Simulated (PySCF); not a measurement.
# What LC-ωPBE and PBE0 cost for C6H12O

C6H12O (SMILES C=C(CCC)OC) has 19 atoms, and is taken here as neutral and with spin multiplicity 1. An NMR calculation at the PBE0/pcSseg-1 level (179 basis functions) took 23 s in PySCF, on 1 thread of an Arm Neoverse V1. Every run below took under a minute.

Neighbour distances: C–O 1.37 to 1.40 Å, C–C 1.33 to 1.53 Å, C–H 1.07 to 1.10 Å. NMR calculations with field gradients, computed with PySCF 2.14.0 (with in-house routines). Settings: density fitting. Each one ran with 1 thread of an Arm Neoverse V1.
- LC-ωPBE (def2-SVP, 158 functions): 32 s; mean C shielding 136.8 ppm, mean H shielding 29.58 ppm, HOMO–LUMO gap 12.76 eV
- PBE0 (pcSseg-1, 179 functions): 23 s; mean C shielding 119.7 ppm, mean H shielding 29.30 ppm, HOMO–LUMO gap 7.64 eV

No ratio is drawn from the two times, since the runs differ in settings.

Times are wall-clock times, each measured once on a shared host, where other jobs can slow it. The results hold for the settings shown, and need not be converged.
